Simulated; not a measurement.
MgCd3Te4: results and run times by method

The system is a crystal of composition MgCd3Te4. A run at the r²SCAN level (8 atoms, 6×6×2 k mesh) needed 36 s, on 4 threads of an Intel Xeon Platinum 8259CL (Cascade Lake), building on an earlier run. Every run below took under a minute.

Cell: 8 atoms, space group P-4m2, edges of 4.670, 4.670 and 13.134 Å, angles of 90°, 35.80 Å³ per atom. Single points, computed with an electronic-structure code. Settings: no spin polarisation. Each one ran with 4 threads of an Intel Xeon Platinum 8259CL (Cascade Lake).

Method  Basis        k mesh  Gap (eV)  Pressure (GPa)  Largest force (eV/Å)  Wall time  Notes
PBE     PAW, 420 eV  4×4×2   0.95      0.0             0.008                 8.9 s      also forces and stress
r²SCAN  PAW, 500 eV  6×6×2   1.47      –               –                     36 s       started from an earlier run; also analysis of states

No cost ratio is given, since the runs differ in settings.

The r²SCAN run was launched with:
    dft run input.yaml --threads 4 --pin off --max-ram 8192MiB --backend cpu --events-out ev --progress --plain --runs-dir out

Times are wall-clock times, each measured once on a shared host, where other jobs can slow it. The times of the program are those of a development build of December 2026. Gaps are read on the k mesh, which can miss the band edges. The results hold for the settings shown, and need not be converged.
